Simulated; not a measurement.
# Si3H7OCl: results and run times by method

Si3H7OCl (SMILES O[SiH]([SiH3])[SiH2]Cl) has 12 atoms, and is taken here as neutral and with spin multiplicity 1. A run at the CCSD(T)/def2-SVP level (121 basis functions) needed 24 s, on 2 threads of an AMD EPYC (Zen 3).

Neighbour distances include: Si–Cl 2.10 Å, Si–Si 2.34 to 2.36 Å, Si–O 1.68 Å, Si–H 1.49 to 1.50 Å. Single points, computed with an electronic-structure code. Each run used 2 threads of an AMD EPYC (Zen 3).

| Method | Basis | Energy (hartree) | Correlation energy (hartree) | Wall time | Notes |
| --- | --- | --- | --- | --- | --- |
| MP2 | def2-TZVPP (297 functions) | −1406.20714 | −0.80098 | 24 s | 21 frozen orbitals |
| CCSD(T) | def2-SVP (121 functions) | −1405.53819 | −0.70310 | 24 s | 21 frozen orbitals |

No cost ratio is given, since the runs differ in settings.

Another geometry was used too. Neighbour distances include: Si–Cl 2.04 Å, Si–Si 2.31 to 2.32 Å, Si–O 1.64 Å, Si–H 1.46 to 1.48 Å. Single point, computed with an electronic-structure code. Settings: def2-SVP (121 functions); no search from other starts. r²SCAN-D4 took 6.9 s on 2 threads of an AMD EPYC (Zen 3). Result: energy −1407.55132 hartree, HOMO–LUMO gap 5.19 eV.

The CCSD(T)/def2-SVP run was launched with `dft run input.yaml --threads 2 --pin off --max-ram 5220MiB --events-out events.jsonl --progress --plain --runs-dir runs`.

Each time is the wall time of a single run on a host shared with other jobs, which makes it rough. The times of the program are those of a development build of December 2026. Unless noted, its times include a search for a lower state from other starts. The results hold for the settings shown, and need not be converged.
